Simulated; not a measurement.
# What HF and r²SCAN cost for GaH2TeCl2

GaH2TeCl2 has 6 atoms, and is taken here with a charge of +1 and with spin multiplicity 1. A run at the r²SCAN-D4/def2-SVP level (104 basis functions) finished in 1.7 s, on 2 threads of an Intel Xeon Platinum 8375C (Ice Lake).

Neighbour distances: Te–Cl 2.35 Å, Ga–Cl 2.50 to 2.70 Å, Te–H 1.63 Å, Cl–H 1.28 Å. Single points, computed with an electronic-structure code. Hardware for each run: 2 threads of an Intel Xeon Platinum 8375C (Ice Lake).

| Method | Basis | Energy (hartree) | Wall time | Notes |
| --- | --- | --- | --- | --- |
| r²SCAN-D4 | def2-SVP (104 functions) | −3113.73889 | 1.7 s | no search from other starts; core potential |
| HF | STO-3G (65 functions) | −9358.09704 | 5.4 s |  |

No cost ratio is given, since the runs differ in settings.

The r²SCAN-D4/def2-SVP run was launched with `dft run input.yaml --threads 2 --pin off --max-ram 4350MiB --events-out events.jsonl --progress --plain --runs-dir runs`.

Each time is the wall time of a single run on a shared host, where other jobs can slow it. The times of the program are those of a development build of December 2026. Unless noted, its times include a search for a lower state from other starts. The results hold for the settings shown, and need not be converged.
